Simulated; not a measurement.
# C3H6AgNS at 2 levels of theory: results, times and hardware

C3H6AgNS (SMILES CC#[N+][Ag-][S]C) has 12 atoms, and is taken here as neutral and with spin multiplicity 3, which need not be its ground state. A run at the r²SCANh-D3(BJ)/def2-TZVPP level (306 basis functions) took 11 s, on one NVIDIA H100 GPU and 2 threads of an AMD EPYC 7R13 (Zen 3).

Neighbour distances include: Ag–S 2.29 Å, Ag–N 2.10 Å, C–S 1.82 Å, C–N 1.15 Å. Single points, run with an electronic-structure code. Settings: unrestricted. Each one ran with one NVIDIA H100 GPU and 2 threads of an AMD EPYC 7R13 (Zen 3).

| Method | Basis | Energy (hartree) | Dipole (D) | Wall time | Notes |
| --- | --- | --- | --- | --- | --- |
| PBEsol-D3(BJ) | ANO-RCC-VTZP (306 functions) | −5882.53702 | 3.80 | 2.1 min | also forces |
| r²SCANh-D3(BJ) | def2-TZVPP (306 functions) | −717.73457 | – | 11 s | no search from other starts; core potential |

No ratio is drawn from the two times, since the runs differ in settings.

The r²SCANh-D3(BJ)/def2-TZVPP run was launched with `dft run in.yaml --threads 2 --pin off --events-out ev --progress --plain --max-ram 32768MiB --backend cuda --devices 0, --max-vram 18GiB`.

Times are wall-clock times, each measured once on a shared host, where other jobs can slow it. Other jobs may have used the GPU too. The times of the program are those of a development build of December 2026. Unless noted, its times include a search for a lower state from other starts. The results hold for the settings shown, and need not be converged.
